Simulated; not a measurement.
# How long does CCSD(T) take for C3H5GeNO2?

C3H5GeNO2 (SMILES [GeH3][O]c1ncco1) has 12 atoms, and is taken here as neutral and with spin multiplicity 1. A run at the CCSD(T)/def2-SVP level (141 basis functions) finished in 38 s, on 4 threads of an Arm Neoverse V1. Every run below took under a minute.

Neighbour distances include: Ge–O 1.84 Å, C–O 1.31 to 1.38 Å, C–N 1.30 to 1.39 Å, C–C 1.36 Å. Single points, computed with an electronic-structure code. Each one ran with 4 threads of an Arm Neoverse V1.

| Method | Basis | Energy (hartree) | Correlation energy (hartree) | Wall time | Notes |
| --- | --- | --- | --- | --- | --- |
| MP2 | def2-TZVPP (304 functions) | −2397.56428 | −1.38247 | 9.6 s | 15 frozen orbitals |
| CCSD(T) | def2-SVP (141 functions) | −2396.74661 | −1.20665 | 38 s | 15 frozen orbitals |

No cost ratio is given, since the runs differ in settings.

Another geometry was used too. Neighbour distances include: Ge–O 1.80 Å, C–O 1.30 to 1.37 Å, C–N 1.29 to 1.37 Å, C–C 1.35 Å. Single point, run with an electronic-structure code. Settings: def2-SVP (141 functions); no search from other starts. r²SCAN-D4 took 1.8 s on 4 threads of an Arm Neoverse V1. Result: energy −2398.83937 hartree.

The CCSD(T)/def2-SVP run was launched with `dft run input.yaml --threads 4 --pin off --max-ram 7830MiB --events-out events.jsonl --progress --plain --runs-dir runs`.

Times are wall-clock times, each measured once on a host shared with other jobs, which makes it rough. The program was a development build of December 2026, and later builds may differ in speed. Unless noted, its times include a search for a lower state from other starts. The results hold for the settings shown, and need not be converged.
